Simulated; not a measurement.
# How long does r²SCAN take for C2H4Al?

C2H4Al has 7 atoms, and is taken here as neutral and with spin multiplicity 2. A run at the r²SCAN-D4/def2-SVP level (66 basis functions) finished in 3.9 s, on 1 thread of an Intel Xeon at 2.5 GHz (Skylake/Cascade Lake).

Neighbour distances: Al–C 2.06 Å, C–C 1.30 Å, Al–H 1.55 Å, C–H 1.08 Å. Single points, computed with an electronic-structure code. Settings: unrestricted. Each one ran with 1 thread of an Intel Xeon at 2.5 GHz (Skylake/Cascade Lake).
- r²SCAN-D4 (def2-SVP, 66 functions; no search from other starts): 3.9 s; energy −320.71356 hartree
- HF (STO-3G, 23 functions): 1.3 s; energy −315.99290 hartree

No cost ratio is given, since the runs differ in settings. ⟨S²⟩ of the unrestricted determinant reaches 0.92, against 0.75 for a pure spin state.

The r²SCAN-D4/def2-SVP run was launched with `dft run input.yaml --threads 1 --pin off --max-ram 2610MiB --events-out events.jsonl --progress --plain --runs-dir runs`.

Each time is the wall time of a single run on a shared host, where other jobs can slow it. The times of the program are those of a development build of December 2026. Unless noted, its times include a search for a lower state from other starts. The results hold for the settings shown, and need not be converged.
